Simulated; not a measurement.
# Timings for SnSi: PBE, HSE06 and more

The system is a crystal of composition SnSi. A run at the HSE06 level (6 atoms, 6×6×2 k mesh) finished in 69 s, on one NVIDIA H100 GPU and 2 threads of an AMD EPYC 7R13 (Zen 3). Every run below took under five minutes.

Cell: 6 atoms, space group P3m1, edges of 4.257, 4.257 and 10.390 Å, angles of 90°, 90° and 120°, 27.17 Å³ per atom. Single points with forces and stress, run with an electronic-structure code. Settings: no spin polarisation.
- PBE (plane waves to 420 eV with PAW; 12×12×4 mesh; also bands on a path): 20 s on 2 threads of an AMD EPYC 7R13 (Zen 3); gap 0.37 eV, pressure 1.6 GPa, largest force 0.021 eV/Å
- r²SCAN (plane waves to 500 eV with PAW; 6×6×2 mesh): 7.6 s on 2 threads of an Arm Neoverse V2; gap 0.63 eV, pressure 0.0 GPa, largest force 0.001 eV/Å
- HSE06 (plane waves to 420 eV with PAW; 6×6×2 mesh; also bands on a path and fields on a grid): 69 s on one NVIDIA H100 GPU and 2 threads of an AMD EPYC 7R13 (Zen 3); gap 0.92 eV, pressure −0.3 GPa, largest force 0.033 eV/Å
- PBE0 (plane waves to 420 eV with PAW; 6×6×2 mesh; also bands on a path): 41 s on one NVIDIA H100 GPU and 2 threads of an AMD EPYC 7R13 (Zen 3); gap 1.52 eV, pressure −0.5 GPa, largest force 0.040 eV/Å

No ratio to PBE is drawn for r²SCAN, HSE06 or PBE0, since the runs differ in hardware and settings.

Starting cell: 6 atoms, space group P3m1, edges of 4.268, 4.268 and 10.605 Å, angles of 90°, 90° and 120°, 27.88 Å³ per atom. Relaxation of cell and atoms, run with an electronic-structure code. Settings: plane waves to 500 eV with PAW; a 6×6×2 k mesh; no spin polarisation. r²SCAN took 12 s on 4 threads of an Intel Xeon 6975P-C (Granite Rapids). Result: relaxed volume 27.16 Å³/atom, no gap.

The r²SCAN (relaxation) run was launched with `dft run input.yaml --threads 4 --pin off --max-ram 6451MiB --backend cpu --events-out ev --progress --plain --runs-dir out`.

Each time is the wall time of a single run on a host shared with other jobs, which makes it rough. Other jobs may have used the GPU too. The times of the program are those of a development build of December 2026. Gaps are read on the k mesh, which can miss the band edges. Results belong to these settings; their convergence is not shown here.
